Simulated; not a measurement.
# What PBE and PBE0 cost for CH6InNO

CH6InNO has 10 atoms, and is taken here as neutral and with spin multiplicity 1. A geometry optimisation at the PBE0/def2-SVP level (98 basis functions) finished in 64 s, on 2 threads of an AMD EPYC 9R45 (Zen 5). Every run below took under five minutes.

Neighbour distances at the start include: In–O 1.85 Å, In–C 2.66 Å, C–O 1.38 Å, C–N 1.39 Å. Geometry optimisations, computed with an electronic-structure code. Settings: def2-SVP (98 functions); core potential.
- PBE: 90 s on 2 threads of an Intel Xeon Platinum 8259CL (Cascade Lake); energy −361.46310 hartree, dipole 1.65 D
- PBE0 (unrestricted): 64 s on 2 threads of an AMD EPYC 9R45 (Zen 5); energy −361.47207 hartree, dipole 2.02 D

No ratio is drawn from the two times, since the runs differ in hardware and settings.

The PBE0 run was launched with `dft run input.yaml --threads 2 --pin off --max-ram 3072MiB --backend cpu --events-out ev --progress --plain --runs-dir out`.

Each time is the wall time of a single run on a shared host, where other jobs can slow it. The program was a development build of December 2026, and later builds may differ in speed. Unless noted, its times include a search for a lower state from other starts. The results hold for the settings shown, and need not be converged.
